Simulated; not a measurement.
# How long does r²SCAN take for LiWRu2?

The system is a crystal of composition LiWRu2. A relaxation of cell and atoms at the r²SCAN level (4 atoms, 14×14×14 k mesh) took 92 s, on 1 thread of an Arm Neoverse V1. Every run below took under five minutes.

Starting cell: 4 atoms, space group Fm-3m, edges of 4.251 Å, angles of 60°, 13.58 Å³ per atom. Relaxations of cell and atoms, computed with an electronic-structure code. Settings: a 14×14×14 k mesh; no spin polarisation. Hardware for each run: 1 thread of an Arm Neoverse V1.
- PBE (plane waves to 420 eV with PAW): 38 s; relaxed volume 13.76 Å³/atom, no gap
- r²SCAN (plane waves to 500 eV with PAW): 92 s; relaxed volume 13.51 Å³/atom, no gap

No cost ratio is given, since the runs differ in settings.

The r²SCAN run was launched with `dft run input.yaml --threads 1 --pin off --max-ram 2560MiB --backend cpu --events-out ev --progress --plain --runs-dir out`.

Times are wall-clock times, each measured once on a host shared with other jobs, which makes it rough. The times of the program are those of a development build of December 2026. Results belong to these settings; their convergence is not shown here.
